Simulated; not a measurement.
# Si3HClF: results and run times by method

Si3HClF (SMILES F[SiH][Si](=[Si])Cl) has 6 atoms, and is taken here as neutral and with spin multiplicity 2. A run at the r²SCAN-D4/def2-SVP level (91 basis functions) needed 2.5 s, on 2 threads of an Intel Xeon 6975P-C (Granite Rapids). Every run below took under ten seconds.

Neighbour distances: Si–Cl 2.22 Å, Si–Si 2.21 to 2.24 Å, Si–F 1.65 Å, Si–H 1.47 Å. Single points, computed with an electronic-structure code. Settings: unrestricted. Each run used 2 threads of an Intel Xeon 6975P-C (Granite Rapids).
- r²SCAN-D4 (def2-SVP, 91 functions; no search from other starts): 2.5 s; energy −1428.43025 hartree
- HF (STO-3G, 42 functions): 2.1 s; energy −1409.91170 hartree

No cost ratio is given, since the runs differ in settings. ⟨S²⟩ of the unrestricted determinant reaches 1.38, against 0.75 for a pure spin state.

The r²SCAN-D4/def2-SVP run was launched with `dft run input.yaml --threads 2 --pin off --max-ram 4350MiB --events-out events.jsonl --progress --plain --runs-dir runs`.

Times are wall-clock times, each measured once on a host shared with other jobs, which makes it rough. The times of the program are those of a development build of December 2026. Unless noted, its times include a search for a lower state from other starts. Results belong to these settings; their convergence is not shown here.
